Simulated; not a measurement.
# Rb3H3 at 3 levels of theory: results, times and hardware

Rb3H3 has 6 atoms, and is taken here as neutral and with spin multiplicity 3, which need not be its ground state. A run at the PBE0-D4/def2-TZVP level (117 basis functions) finished in 3.9 s, on 4 threads of an Arm Neoverse V2. Every run below took under ten seconds.

Neighbour distances: Rb–Rb 5.09 to 5.25 Å, Rb–H 2.51 to 2.59 Å, H–H 0.75 Å. No bond of normal length joins Rb3H and H2, which come within 2.67 Å. Single points, run with an electronic-structure code. Settings: def2-TZVP (117 functions); unrestricted; no search from other starts; core potential. Each one ran with 4 threads of an Arm Neoverse V2.
- PBE-D4 (started from an earlier run): 3.3 s; energy −74.00862 hartree
- r²SCAN-D4 (started from an earlier run): 6.5 s; energy −74.05195 hartree
- PBE0-D4: 3.9 s; energy −74.00620 hartree

No ratio to PBE-D4 is drawn for r²SCAN-D4 or PBE0-D4, because of different settings or a start from an earlier run.

The PBE0-D4 run was launched with `dft run in.yaml --threads 4 --pin off --events-out ev --progress --plain --max-ram 3916MiB`.

Times are wall-clock times, each measured once on a host shared with other jobs, which makes it rough. The program was a development build of December 2026, and later builds may differ in speed. The results hold for the settings shown, and need not be converged.
